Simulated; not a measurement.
# Timings for MgH12SeO9: PBE and r²SCAN

The system is a periodic cell of composition MgH12SeO9. A run at the r²SCAN level (23 atoms, 4×4×4 k mesh) took 53 s, on 1 thread of an Arm Neoverse V2.

Cell: 23 atoms, space group R3, edges of 5.999 Å, angles of 96.9°, 9.17 Å³ per atom. Single points with forces, stress, populations and field gradients, run with an electronic-structure code. Settings: a 4×4×4 k mesh; no spin polarisation. Each run used 1 thread of an Arm Neoverse V2.

| Method | Basis | Gap (eV) | Pressure (GPa) | Largest force (eV/Å) | Wall time |
| --- | --- | --- | --- | --- | --- |
| PBE | PAW, 420 eV | 5.09 | −0.2 | 0.266 | 23 s |
| r²SCAN | PAW, 500 eV | 5.45 | −3.9 | 1.006 | 53 s |

No cost ratio is given, since the runs differ in settings.

The r²SCAN run was launched with `dft run input.yaml --threads 1 --pin off --max-ram 2560MiB --backend cpu --events-out ev --progress --plain --runs-dir out`.

Each time is the wall time of a single run on a host shared with other jobs, which makes it rough. The program was a development build of December 2026, and later builds may differ in speed. Gaps are read on the k mesh, which can miss the band edges. Results belong to these settings; their convergence is not shown here.
